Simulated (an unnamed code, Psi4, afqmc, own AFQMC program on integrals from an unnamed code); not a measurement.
# The cost of calculations on CuF

CuF (SMILES [F][Cu]) has 2 atoms, and is taken here as neutral and with spin multiplicity 1. A run at the CCSDT(Q)/def2-TZVPP level (95 basis functions) needed 10 s in the unnamed code, on one NVIDIA H100 GPU and 2 threads of an AMD EPYC 7R13 (Zen 3).

Neighbour distances: Cu–F 1.76 Å. The geometry need not be a minimum. Single points, run with the unnamed code.

| Method | Basis | Energy (hartree) | Correlation energy (hartree) | HOMO–LUMO gap (eV) | Dipole (D) | Wall time | Hardware | Notes |
| --- | --- | --- | --- | --- | --- | --- | --- | --- |
| LDA | def2-TZVPP (95 functions) | −1737.00880 | – | 1.95 | – | 1.5 s | 4 threads, AMD EPYC 7R43 (Zen 3) |  |
| revPBE-D4 | def2-TZVPP (95 functions) | −1740.27936 | – | 1.93 | – | 0.35 s | 4 threads, AMD EPYC 7R43 (Zen 3) |  |
| B97M-V | def2-TZVPP (95 functions) | −1740.02758 | – | 2.14 | – | 1.1 s | 4 threads, AMD EPYC 7R43 (Zen 3) |  |
| r²SCAN-D4 | def2-TZVPP (95 functions) | −1740.34941 | – | 2.28 | 4.90 | 0.85 s | 4 threads, AMD EPYC 7R43 (Zen 3) | also forces |
| HF | def2-TZVPP (95 functions) | −1738.42666 | – | – | – | 9.0 s | 1 thread, AMD EPYC 7R13 (Zen 3) | unrestricted |
| HSE06-D4 | def2-TZVPP (95 functions) | −1740.05875 | – | 3.70 | – | 0.55 s | 4 threads, AMD EPYC 7R43 (Zen 3) |  |
| LC-ωPBE | def2-TZVPP (95 functions) | −1740.14449 | – | 9.55 | – | 0.50 s | 4 threads, AMD EPYC 7R43 (Zen 3) |  |
| PBE0-D4 | def2-TZVPP (95 functions) | −1740.06542 | – | 4.49 | – | 0.45 s | 4 threads, AMD EPYC 7R43 (Zen 3) |  |
| PBE-QIDH | def2-TZVPP (95 functions) | −1739.79867 | – | – | – | 0.90 s | 4 threads, AMD EPYC 7R43 (Zen 3) | 10 frozen orbitals |
| RPA@PBE | def2-TZVPP (95 functions) | −1739.35293 | −0.99762 | – | – | 0.75 s | 4 threads, AMD EPYC 7R43 (Zen 3) | 10 frozen orbitals |
| SC-NEVPT2(2,2) | def2-TZVPP (95 functions) | −1739.16996 | – | – | – | 1.5 s | 1 × NVIDIA H100 + 2 threads, AMD EPYC 7R13 (Zen 3) | frozen core |
| CCSD(T) | def2-TZVPP (95 functions) | −1739.13261 | −0.71505 | – | – | 1.3 s | 4 threads, AMD EPYC 7R43 (Zen 3) | 10 frozen orbitals |
| CCSD(T) | def2-QZVPP (157 functions) | −1739.23488 | −0.77033 | – | – | 4.1 s | 4 threads, AMD EPYC 7R43 (Zen 3) | 10 frozen orbitals |
| CCSDT(Q) | def2-TZVPP (95 functions) | −1739.13275 | −0.71518 | – | – | 10 s | 1 × NVIDIA H100 + 2 threads, AMD EPYC 7R13 (Zen 3) | 10 frozen orbitals |

With matching settings and hardware, CCSD(T)/def2-TZVPP took about 1.2 times as long as B97M-V/def2-TZVPP. No ratio to B97M-V/def2-TZVPP is drawn for the other higher levels, because of different hardware or settings or a very short run. ⟨S²⟩ of the unrestricted determinant reaches 0.97, against 0.00 for a pure spin state. CCSDT(Q)/def2-TZVPP lies 0.14 millihartree below CCSD(T)/def2-TZVPP.

Neighbour distances: Cu–F 1.76 Å. Single points, run with Psi4 1.11. Settings: def2-TZVPP (95 functions). Each one ran with 1 thread of an Intel Xeon at 2.5 GHz (Skylake/Cascade Lake).

| Method | Energy (hartree) | Correlation energy (hartree) | HOMO–LUMO gap (eV) | Dipole (D) | Notes |
| --- | --- | --- | --- | --- | --- |
| PBE | −1740.07271 | – | 1.92 | 4.58 |  |
| r²SCAN | −1740.34885 | – | 2.28 | 4.90 | also forces |
| HF | −1738.41757 | – | 11.87 | 6.38 | also forces |
| B3LYP | −1740.45883 | – | 3.88 | 5.10 | also forces |
| DSD-PBEP86 | −1739.79285 | – | – | – | 6 frozen orbitals; density fitting for correlation |
| MP2 | −1739.52381 | −1.10624 | – | – | 6 frozen orbitals |
| MP3 | −1739.33011 | −0.91254 | – | – | 6 frozen orbitals |
| CCSD | −1739.41203 | −0.99446 | – | – | 6 frozen orbitals |

No ratio to PBE is drawn for the higher levels, since the runs differ in settings. MP2 gives 111 % of the correlation energy of CCSD. A busy host probably lengthened the runs of MP2 and CCSD.

Neighbour distances at the start: Cu–F 1.75 Å. Geometry optimisations, run with the unnamed code. Settings: def2-TZVPP (95 functions). Each one ran with 8 threads of an Intel Xeon Platinum 8259CL (Cascade Lake).

| Method | Energy (hartree) | Correlation energy (hartree) | Dipole (D) | Wall time | Notes |
| --- | --- | --- | --- | --- | --- |
| PBE | −1740.07271 | – | 4.57 | 1.7 s |  |
| r²SCAN | −1740.34948 | – | 4.81 | 2.9 s |  |
| B3LYP | −1740.45882 | – | 5.12 | 2.4 s |  |
| MP2 | −1739.52391 | −1.10717 | – | 3.4 s | 6 frozen orbitals |

No ratio to PBE is drawn for r²SCAN, B3LYP or MP2, because of possibly different numbers of steps.

Neighbour distances: Cu–F 1.76 Å. The geometry need not be a minimum. Single point, run with afqmc (an in-house AFQMC program). Settings: def2-SVP (45 functions); unrestricted; 18 correlated electrons; integrals made beforehand; AFQMC/HF (phaseless, with the HF trial state; statistical error 3.33 millihartree) on 1 thread of an Arm Neoverse V2. Result: energy −1738.54218 hartree.

The CCSDT(Q)/def2-TZVPP run was launched with `dft run in.yaml --threads 2 --pin off --events-out ev --progress --plain --max-ram 16896MiB --backend cuda --devices 0, --max-vram 18GiB`.

Times are wall-clock times, each measured once on a host shared with other jobs, which makes it rough. Other jobs may have used the GPU too. The unnamed code was a development build of December 2026, and later builds may differ in speed. Unless noted, its times include a search for a lower state from other starts. The results hold for the settings shown, and need not be converged.
